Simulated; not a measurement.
# The cost of calculations on C4H8N2Si

C4H8N2Si (SMILES NC1=C(N)[SiH2]C=C1) has 15 atoms, and is taken here as neutral and with spin multiplicity 1. A run at the r²SCAN-D4/def2-SVP level (142 basis functions) took 1.1 s, on 2 threads of an AMD EPYC 9R45 (Zen 5).

Neighbour distances include: Si–C 1.88 to 1.89 Å, C–N 1.40 Å, C–C 1.34 to 1.45 Å, Si–H 1.46 to 1.47 Å. Single points, computed with an electronic-structure code. Each run used 2 threads of an AMD EPYC 9R45 (Zen 5).

| Method | Basis | Energy (hartree) | HOMO–LUMO gap (eV) | Wall time | Notes |
| --- | --- | --- | --- | --- | --- |
| r²SCAN-D4 | def2-SVP (142 functions) | −555.72967 | 2.40 | 1.1 s | no search from other starts |
| HF | STO-3G (47 functions) | −547.29074 | – | 0.16 s |  |

No ratio is drawn from the two times, since the runs differ in settings.

The r²SCAN-D4/def2-SVP run was launched with `dft run input.yaml --threads 2 --pin off --max-ram 5220MiB --events-out events.jsonl --progress --plain --runs-dir runs`.

Times are wall-clock times, each measured once on a host shared with other jobs, which makes it rough. The program was a development build of December 2026, and later builds may differ in speed. Unless noted, its times include a search for a lower state from other starts. Results belong to these settings; their convergence is not shown here.
